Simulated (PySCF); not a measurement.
# C6H6N2O: results and run times by method

C6H6N2O (SMILES C#CC(=O)NCCC#N) has 15 atoms, and is taken here as neutral and with spin multiplicity 1. An NMR calculation at the PBE0/pcSseg-1 level (183 basis functions) took 29 s in PySCF, on 1 thread of an Arm Neoverse V2. Every run below took under a minute.

Neighbour distances include: C–O 1.21 Å, C–N 1.14 to 1.44 Å, C–C 1.20 to 1.54 Å, N–H 1.01 Å. NMR calculations, computed with PySCF 2.14.0 (with in-house routines). Settings: density fitting. Each one ran with 1 thread of an Arm Neoverse V2.

| Method | Basis | Mean C shielding (ppm) | Mean H shielding (ppm) | HOMO–LUMO gap (eV) | Wall time | Notes |
| --- | --- | --- | --- | --- | --- | --- |
| BP86 | pcSseg-1 (183 functions) | 101.0 | 28.33 | 4.40 | 33 s | also field gradients and a triplet excitation |
| PBE | 6-31G-J (132 functions) | 110.0 | 29.51 | 4.41 | 25 s |  |
| PBE0 | pcSseg-1 (183 functions) | 103.7 | 28.35 | 6.88 | 29 s | also field gradients and fields on a grid |

No ratio to PBE/6-31G-J is drawn for PBE0/pcSseg-1, since the runs differ in settings.

Each time is the wall time of a single run on a shared host, where other jobs can slow it. Results belong to these settings; their convergence is not shown here.
